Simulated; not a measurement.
# How long does CCSD(T) take for BSnH4OF?

BSnH4OF (SMILES [BH2][SnH]([OH])[F]) has 8 atoms, and is taken here as neutral and with spin multiplicity 1. A run at the CCSD(T)/def2-TZVPP level (199 basis functions) needed 2.2 min, on 2 threads of an Arm Neoverse V2. Every run below took under five minutes.

Neighbour distances include: Sn–F 1.93 Å, Sn–O 1.96 Å, B–Sn 2.24 Å, Sn–H 1.71 Å. Single points, run with an electronic-structure code. Settings: core potential. Each one ran with 2 threads of an Arm Neoverse V2.

| Method | Basis | Energy (hartree) | Correlation energy (hartree) | HOMO–LUMO gap (eV) | Dipole (D) | Wall time | Notes |
| --- | --- | --- | --- | --- | --- | --- | --- |
| BLYP-D4 | def2-TZVPP (199 functions) | −416.63687 | – | 2.80 | – | 2.3 s |  |
| revPBE-D4 | def2-TZVPP (199 functions) | −416.70530 | – | 2.80 | – | 2.2 s |  |
| B97M-V | def2-TZVPP (199 functions) | −416.66888 | – | 3.45 | – | 11 s |  |
| r²SCAN-D4 | def2-TZVPP (199 functions) | −416.69925 | – | 3.43 | 2.49 | 4.9 s | also forces |
| HSE06-D4 | def2-TZVPP (199 functions) | −416.49532 | – | 4.44 | – | 3.2 s |  |
| LC-ωPBE | def2-TZVPP (199 functions) | −416.63431 | – | 10.28 | – | 2.8 s |  |
| PBE0-D4 | def2-TZVPP (199 functions) | −416.50695 | – | 5.22 | – | 3.6 s |  |
| PBE-QIDH | def2-TZVPP (199 functions) | −416.28315 | – | – | – | 6.5 s | 7 frozen orbitals |
| MP2 | def2-QZVPP (373 functions) | −415.96102 | −1.18281 | – | – | 17 s | 7 frozen orbitals |
| RPA@PBE | def2-TZVPP (199 functions) | −416.11118 | −1.40687 | – | – | 7.5 s | 7 frozen orbitals |
| CCSD(T) | def2-TZVPP (199 functions) | −415.72749 | −0.96206 | – | – | 2.2 min | 7 frozen orbitals |

With matching settings and hardware, PBE-QIDH/def2-TZVPP took about 2.8 times as long as BLYP-D4/def2-TZVPP, RPA@PBE/def2-TZVPP about 3.3 times and CCSD(T)/def2-TZVPP about 58 times. No ratio to BLYP-D4/def2-TZVPP is drawn for r²SCAN-D4/def2-TZVPP or MP2/def2-QZVPP, since the runs differ in settings.

The CCSD(T)/def2-TZVPP run was launched with `dft run in.yaml --threads 2 --pin off --events-out ev --progress --plain --max-ram 4352MiB`.

Each time is the wall time of a single run on a host shared with other jobs, which makes it rough. The program was a development build of December 2026, and later builds may differ in speed. Unless noted, its times include a search for a lower state from other starts. Results belong to these settings; their convergence is not shown here.
